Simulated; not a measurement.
# How long does HSE06 take for LiIn15O24?

The system is a supercell of composition LiIn15O24. A run at the HSE06 level (40 atoms, 1×1×1 shifted k mesh) took 86 s, on 8 threads of an Intel Xeon 6975P-C (Granite Rapids), building on an earlier run. Every run below took under five minutes.

Cell: 40 atoms, edges of 8.910 Å, angles of 109.5°, 13.61 Å³ per atom. Single points with forces, computed with an electronic-structure code. Settings: a 1×1×1 shifted k mesh; no spin polarisation. Each run used 8 threads of an Intel Xeon 6975P-C (Granite Rapids).
- PBE (plane waves to 420 eV with PAW (an earlier set); started from an earlier run; also populations and analysis of states): 1.3 s; no gap, largest force 0.036 eV/Å
- r²SCAN (plane waves to 500 eV with PAW (an earlier set)): 6.2 s; no gap, largest force 0.217 eV/Å
- HSE06 (plane waves to 420 eV with PAW (an earlier set); started from an earlier run; also populations and analysis of states): 86 s; gap 0.39 eV, largest force 0.319 eV/Å

No ratio to PBE is drawn for r²SCAN or HSE06, because of different settings or a start from an earlier run. HSE06 gives a gap of 0.39 eV where PBE gives none. At one k point in this cell, the results of HSE06 may be off.

The HSE06 run was launched with `dft run input.yaml --threads 8 --pin off --max-ram 18841MiB --backend cpu --events-out ev --progress --plain --runs-dir out`.

Each time is the wall time of a single run on a host shared with other jobs, which makes it rough. The times of the program are those of a development build of December 2026. Gaps lie between the cell's highest filled and lowest empty level on the k mesh. The 1×1×1 mesh is coarse, and a denser one would cost more. The results hold for the settings shown, and need not be converged.
